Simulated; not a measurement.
# What HF and r²SCAN cost for C3H9LiSi

C3H9LiSi has 14 atoms, and is taken here as neutral and with spin multiplicity 1. A run at the r²SCAN-D4/def2-SVP level (114 basis functions) finished in 6.6 s, on 2 threads of an Intel Xeon at 2.5 GHz (Skylake/Cascade Lake). Every run below took under ten seconds.

Neighbour distances include: Si–C 1.92 Å, Li–Si 2.53 Å, C–C 1.52 to 1.53 Å, Li–C 2.27 Å. Single points, computed with an electronic-structure code. Each run used 2 threads of an Intel Xeon at 2.5 GHz (Skylake/Cascade Lake).
- r²SCAN-D4 (def2-SVP, 114 functions; no search from other starts): 6.6 s; energy −416.32612 hartree
- HF (STO-3G, 38 functions): 0.69 s; energy −410.32872 hartree

No cost ratio is given, since the runs differ in settings.

The r²SCAN-D4/def2-SVP run was launched with `dft run input.yaml --threads 2 --pin off --max-ram 4350MiB --events-out events.jsonl --progress --plain --runs-dir runs`.

Each time is the wall time of a single run on a host shared with other jobs, which makes it rough. The program was a development build of December 2026, and later builds may differ in speed. Unless noted, its times include a search for a lower state from other starts. The results hold for the settings shown, and need not be converged.
